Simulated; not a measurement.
# SnH2S2 at 8 levels of theory: results, times and hardware

SnH2S2 has 5 atoms, and is taken here with a charge of +1 and with spin multiplicity 2. A run at the CCSD(T)/def2-TZVPP level (162 basis functions) finished in 35 s, on 4 threads of an Intel Xeon 6975P-C (Granite Rapids). Every run below took under a minute.

Neighbour distances: Sn–S 2.44 Å, S–H 1.34 Å. Single points, run with an electronic-structure code. Settings: unrestricted; core potential. Each one ran with 4 threads of an Intel Xeon 6975P-C (Granite Rapids).

| Method | Basis | Energy (hartree) | Correlation energy (hartree) | Wall time | Notes |
| --- | --- | --- | --- | --- | --- |
| PBE-D4 | def2-TZVPP (162 functions) | −1011.32345 | – | 5.5 s |  |
| r²SCAN-D4 | def2-TZVPP (162 functions) | −1011.68100 | – | 16 s |  |
| B3LYP-D4 | def2-TZVPP (162 functions) | −1011.77254 | – | 12 s |  |
| PBE0-D4 | def2-TZVPP (162 functions) | −1011.38274 | – | 12 s |  |
| ωB97M-V | def2-TZVPP (162 functions) | −1011.55172 | – | 18 s |  |
| B2PLYP | def2-TZVPP (162 functions) | −1011.18730 | – | 13 s | 14 frozen orbitals |
| MP2 | def2-QZVPP (282 functions) | −1010.25958 | −0.86731 | 28 s | 14 frozen orbitals |
| CCSD(T) | def2-TZVPP (162 functions) | −1010.05560 | −0.68792 | 35 s | 14 frozen orbitals |

No ratio to PBE-D4/def2-TZVPP is drawn for the higher levels, because of different settings or searches for a lower state.

The CCSD(T)/def2-TZVPP run was launched with `dft run in.yaml --threads 4 --pin off --events-out ev --progress --plain --max-ram 10444MiB`.

Times are wall-clock times, each measured once on a host shared with other jobs, which makes it rough. The program was a development build of December 2026, and later builds may differ in speed. Unless noted, its times include a search for a lower state from other starts. The results hold for the settings shown, and need not be converged.
